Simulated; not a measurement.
The cost of calculations on CHSeSi

CHSeSi has 4 atoms, and is taken here as neutral and with spin multiplicity 2. A run at the CCSD(T)/def2-TZVPP level (135 basis functions) finished in 1.7 min, on 2 threads of an Intel Xeon Platinum 8259CL (Cascade Lake).

Neighbour distances: Si–Se 2.06 Å, Si–C 1.69 Å, C–H 1.08 Å. Single points, computed with an electronic-structure code. Settings: def2-TZVPP (135 functions); unrestricted. Each run used 2 threads of an Intel Xeon Platinum 8259CL (Cascade Lake).

Method     Energy (hartree)  Correlation energy (hartree)  Wall time  Notes
PBE-D4     −2729.11803       –                             11 s
r²SCAN-D4  −2729.61172       –                             20 s
B3LYP-D4   −2729.72783       –                             9.5 s
PBE0-D4    −2729.21415       –                             12 s
ωB97M-V    −2729.49275       –                             42 s
CCSD(T)    −2727.69464       −0.54074                      1.7 min    15 frozen orbitals

No ratio to PBE-D4 is drawn for the higher levels, because of different settings or searches for a lower state. ⟨S²⟩ of the unrestricted determinant reaches 1.31, against 0.75 for a pure spin state. The T1 diagnostic reaches 0.054, so coupled cluster is less dependable here than usual.

The CCSD(T) run was launched with:
    dft run in.yaml --threads 2 --pin off --events-out ev --progress --plain --max-ram 4352MiB

Each time is the wall time of a single run on a host shared with other jobs, which makes it rough. The times of the program are those of a development build of December 2026. Unless noted, its times include a search for a lower state from other starts. Results belong to these settings; their convergence is not shown here.
